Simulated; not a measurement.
# What PBE and CCSD(T) cost for AlH4O

AlH4O has 6 atoms, and is taken here with a charge of +1 and with spin multiplicity 1. A run at the CCSD(T)/def2-TZVPP level (129 basis functions) needed 4.3 s, on 2 threads of an Arm Neoverse V2.

Neighbour distances: Al–O 1.62 Å, Al–H 1.55 Å, O–H 0.96 Å, H–H 0.77 Å. No bond of normal length joins AlH2O and H2, which come within 2.04 Å. Single points, computed with an electronic-structure code. Settings: def2-TZVPP (129 functions). Hardware for each run: 2 threads of an Arm Neoverse V2.

| Method | Energy (hartree) | Correlation energy (hartree) | HOMO–LUMO gap (eV) | Wall time | Notes |
| --- | --- | --- | --- | --- | --- |
| PBE-D4 | −319.60065 | – | – | 0.90 s |  |
| r²SCAN-D4 | −319.75903 | – | – | 1.9 s |  |
| B3LYP-D4 | −319.85817 | – | – | 1.1 s |  |
| PBE0-D4 | −319.62513 | – | 8.78 | 1.1 s |  |
| ωB97M-V | −319.77469 | – | – | 3.3 s |  |
| CCSD(T) | −319.26141 | −0.36013 | – | 4.3 s | 6 frozen orbitals |

On like hardware and at like settings, ωB97M-V took about 1.7 times as long as r²SCAN-D4, and CCSD(T) about 2.3 times.

The CCSD(T) run was launched with `dft run in.yaml --threads 2 --pin off --events-out ev --progress --plain --max-ram 4352MiB`.

Each time is the wall time of a single run on a shared host, where other jobs can slow it. The times of the program are those of a development build of December 2026. Unless noted, its times include a search for a lower state from other starts. The results hold for the settings shown, and need not be converged.
